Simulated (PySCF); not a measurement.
The cost of calculations on C5H13PSe

C5H13PSe (SMILES CCC(C)[PH](C)=[Se]) has 20 atoms, and is taken here as neutral and with spin multiplicity 1. An NMR calculation at the PBE0/pcSseg-1 level (215 basis functions) took 47 s in PySCF, on 1 thread of an Arm Neoverse V2.

Neighbour distances include: P–Se 2.10 Å, C–P 1.82 to 1.85 Å, C–C 1.52 to 1.53 Å, P–H 1.42 Å. NMR calculations, run with PySCF 2.14.0 (with in-house routines). Settings: pcSseg-1 (215 functions); density fitting. Each run used 1 thread of an Arm Neoverse V2.

Method   Mean C shielding (ppm)  Mean H shielding (ppm)  HOMO–LUMO gap (eV)  Wall time  Notes
PBE0     162.3                   29.48                   7.01                47 s       continuum solvent, dimethylsulfoxide
ωB97X-D  162.2                   29.74                   9.96                61 s

No ratio is drawn from the two times, since the runs differ in settings.

Each time is the wall time of a single run on a shared host, where other jobs can slow it. Results belong to these settings; their convergence is not shown here.
